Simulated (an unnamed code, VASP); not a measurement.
# NaTe at 2 levels of theory: results, times and hardware

The system is a crystal of composition NaTe. A run at the r²SCAN level (2 atoms, 5×5×5 k mesh) finished in 55 s in VASP, with 1 MPI rank on an Intel Xeon Platinum 8375C (Ice Lake).

Starting cell: 2 atoms, space group R-3m, edges of 5.254 Å, angles of 41.9°, 29.19 Å³ per atom. Relaxation of cell and atoms, run with the unnamed code. Settings: plane waves to 420 eV with PAW; a 6×6×6 k mesh; no spin polarisation; PBE. Result: relaxed volume 29.12 Å³/atom, no gap.

Another cell: 2 atoms, space group R-3m, edges of 4.354 Å, angles of 68.1°, 34.19 Å³ per atom. Single point with forces, stress and fields on a grid, computed with VASP 6.6.1. Settings: plane waves to 550 eV with PAW (Na_pv, Te); a 5×5×5 k mesh; no spin polarisation. r²SCAN took 55 s with 1 MPI rank on an Intel Xeon Platinum 8375C (Ice Lake). Result: no gap, pressure −2.2 GPa.

The time of r²SCAN includes a first step with PBE, which took 13 s.

Each step of the r²SCAN run was launched with `mpirun -np 1 vasp_std > vasp.out`.

Each time is the wall time of a single run on a shared host, where other jobs can slow it. Results belong to these settings; their convergence is not shown here.
